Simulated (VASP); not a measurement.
# Timings for FeSi24C25: PBEsol and HSE06

The system is a slab of composition FeSi24C25. A run at the HSE06 level (50 atoms, 1×1×1 k mesh) finished in 58 min in VASP, with 8 MPI ranks on an Intel Xeon Platinum 8375C (Ice Lake).

Cell: 50 atoms, edges of 15.427, 15.427 and 15.000 Å, angles of 90°, 90° and 120°. Single points with forces, stress and populations, run with VASP 6.6.1. Settings: plane waves to 520 eV with PAW (C, Fe, Si); a 1×1×1 k mesh; spin-polarised.

| Method | Gap (eV) | Largest force (eV/Å) | Net moment (μB) | Wall time | Hardware | Notes |
| --- | --- | --- | --- | --- | --- | --- |
| PBEsol | – | 0.138 | 2.00 | 50 min | 1 MPI rank, Intel Xeon |  |
| HSE06 | 1.97 | 1.192 | 2.00 | 58 min | 8 MPI ranks, Intel Xeon Platinum 8375C (Ice Lake) | PRECFOCK = Fast; also fields on a grid |

No ratio is drawn from the two times, since the runs differ in hardware and settings. The time of HSE06 includes a first step with PBE, which took 10 min.

Each step of the HSE06 run was launched with `mpirun -np 8 vasp_gam > vasp.out`.

Times are wall-clock times, each measured once on a shared host, where other jobs can slow it. Gaps lie between the cell's highest filled and lowest empty level on the k mesh. The results hold for the settings shown, and need not be converged.
